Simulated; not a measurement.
# InPH6O3: results and run times by method

InPH6O3 has 11 atoms, and is taken here as neutral and with spin multiplicity 1. A run at the r²SCAN-D4/def2-SVP level (116 basis functions) needed 2.7 s, on 2 threads of an Arm Neoverse V1. Every run below took under ten seconds.

Neighbour distances include: In–P 3.03 Å, In–O 1.94 to 2.24 Å, P–O 1.50 Å, In–H 1.65 Å. Single points, run with an electronic-structure code. Each run used 2 threads of an Arm Neoverse V1.
- r²SCAN-D4 (def2-SVP, 116 functions; no search from other starts; core potential): 2.7 s; energy −760.43014 hartree, HOMO–LUMO gap 6.01 eV
- HF (STO-3G, 57 functions): 1.1 s; energy −6244.73321 hartree

No ratio is drawn from the two times, since the runs differ in settings.

The r²SCAN-D4/def2-SVP run was launched with `dft run input.yaml --threads 2 --pin off --max-ram 5220MiB --events-out events.jsonl --progress --plain --runs-dir runs`.

Each time is the wall time of a single run on a host shared with other jobs, which makes it rough. The program was a development build of December 2026, and later builds may differ in speed. Unless noted, its times include a search for a lower state from other starts. The results hold for the settings shown, and need not be converged.
